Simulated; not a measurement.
Y2Ru: results and run times by method

The system is a crystal of composition Y2Ru. A relaxation of cell and atoms at the r²SCAN level (6 atoms, 4×4×4 k mesh) needed 4.9 min, on 1 thread of a virtual AMD Turin (Zen 5).

Starting cell: 6 atoms, space group Fddd, edges of 7.310, 6.139 and 5.707 Å, angles of 76.1°, 54.6° and 49.3°, 25.70 Å³ per atom. Relaxation of cell and atoms, run with an electronic-structure code. Settings: plane waves to 500 eV with PAW; a 4×4×4 k mesh; no spin polarisation. r²SCAN took 4.9 min on 1 thread of a virtual AMD Turin (Zen 5). Result: relaxed volume 27.50 Å³/atom, gap 0.10 eV.

Starting cell: 6 atoms, space group Fddd, edges of 7.364, 6.176 and 5.756 Å, angles of 76.1°, 54.5° and 49.4°, 26.27 Å³ per atom. Relaxation of cell and atoms, computed with an electronic-structure code. Settings: plane waves to 420 eV with PAW; a 4×4×4 k mesh; no spin polarisation. PBE took 2.0 min on 1 thread of an Intel Xeon Platinum 8175M (Skylake). Result: relaxed volume 24.84 Å³/atom, no gap.

The r²SCAN run was launched with:
    dft run input.yaml --threads 1 --pin off --max-ram 2560MiB --backend cpu --events-out ev --progress --plain --runs-dir out

Times are wall-clock times, each measured once on a host shared with other jobs, which makes it rough. The program was a development build of December 2026, and later builds may differ in speed. Gaps are read on the k mesh, which can miss the band edges. Results belong to these settings; their convergence is not shown here.
